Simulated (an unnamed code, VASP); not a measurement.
Zn2Al3As3Se2: PBE and r²SCAN

The system is an interface cell of composition Zn2Al3As3Se2. A relaxation of the atoms and part of the cell at the r²SCAN level (10 atoms, 9×9×2 k mesh) needed 9.6 min in the unnamed code, on 8 threads of an Intel Xeon at 2.7 GHz.

Cell: 10 atoms, edges of 4.050, 4.050 and 16.423 Å, angles of 90°, 90° and 120°. Single point with forces and stress, computed with VASP 6.6.1. Settings: plane waves to 400 eV with PAW (Al, As, Se, Zn); a 9×9×2 k mesh; no spin polarisation; PBE. Result: gap 0.41 eV, largest force 0.016 eV/Å.

Another structure of this composition, at the start: 10 atoms, edges of 4.015, 4.015 and 14.755 Å, angles of 90°, 90° and 120°. Relaxation of the atoms and part of the cell, computed with the unnamed code. Further output: populations and fields on a grid. Settings: plane waves to 500 eV with PAW; a 9×9×2 k mesh; no spin polarisation. r²SCAN took 9.6 min on 8 threads of an Intel Xeon at 2.7 GHz. Result: gap 1.37 eV.

The r²SCAN run was launched with:
    dft run input.yaml --threads 8 --pin off --max-ram 20480MiB --backend cpu --events-out ev --progress --plain --runs-dir out

Each time is the wall time of a single run on a shared host, where other jobs can slow it. The times of the unnamed code are those of a development build of December 2026. Gaps lie between the cell's highest filled and lowest empty level on the k mesh. The results hold for the settings shown, and need not be converged.
